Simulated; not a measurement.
# What HF and r²SCAN cost for CHS2Sn

CHS2Sn (SMILES [C]1[S][SnH][S]1) has 5 atoms, and is taken here as neutral and with spin multiplicity 2. A run at the r²SCAN-D4/def2-SVP level (81 basis functions) finished in 14 s, on 1 thread of an AMD EPYC (Zen 3). Every run below took under a minute.

Neighbour distances: Sn–S 2.61 Å, C–S 1.64 Å, Sn–H 1.81 Å. Single points, computed with an electronic-structure code. Settings: unrestricted. Each run used 1 thread of an AMD EPYC (Zen 3).
- r²SCAN-D4 (def2-SVP, 81 functions; no search from other starts; core potential): 14 s; energy −1049.08742 hartree
- HF (STO-3G, 51 functions): 13 s; energy −6787.57643 hartree

No ratio is drawn from the two times, since the runs differ in settings. A busy host probably lengthened the run of HF/STO-3G.

The r²SCAN-D4/def2-SVP run was launched with `dft run input.yaml --threads 1 --pin off --max-ram 2610MiB --events-out events.jsonl --progress --plain --runs-dir runs`.

Each time is the wall time of a single run on a shared host, where other jobs can slow it. The times of the program are those of a development build of December 2026. Unless noted, its times include a search for a lower state from other starts. The results hold for the settings shown, and need not be converged.
